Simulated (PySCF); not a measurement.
What PBE and TPSSh cost for C10H12EuO

C10H12EuO has 24 atoms, and is taken here with a charge of +1 and with spin multiplicity 1. A run at the TPSSh level (247 basis functions) finished in 55 s in PySCF, on 4 threads of an Arm Neoverse V1, building on an earlier run. Every run below took under a minute.

Neighbour distances include: Eu–O 2.45 Å, Eu–C 2.65 to 2.68 Å, C–C 1.42 Å, O–H 0.97 Å. Single points with forces, computed with PySCF 2.14.0. Settings: Eu lcecp-1-SVP with ECP52, C def2-SVP, H def2-SVP, O def2-SVP (247 functions); density fitting; 6 f electrons in the core, outside the multiplicity; started from an earlier run. Each run used 4 threads of an Arm Neoverse V1.

Method  Energy (hartree)  HOMO–LUMO gap (eV)  Wall time
BP86    −498.43277        3.25                32 s
PBE     −497.80645        3.21                32 s
r²SCAN  −498.13247        3.61                51 s
TPSSh   −498.42950        4.13                55 s

No ratio to PBE is drawn for r²SCAN or TPSSh, because of a start from an earlier run.

The TPSSh run was launched with:
    OMP_NUM_THREADS=4 python run.py

Each time is the wall time of a single run on a host shared with other jobs, which makes it rough. The results hold for the settings shown, and need not be converged.
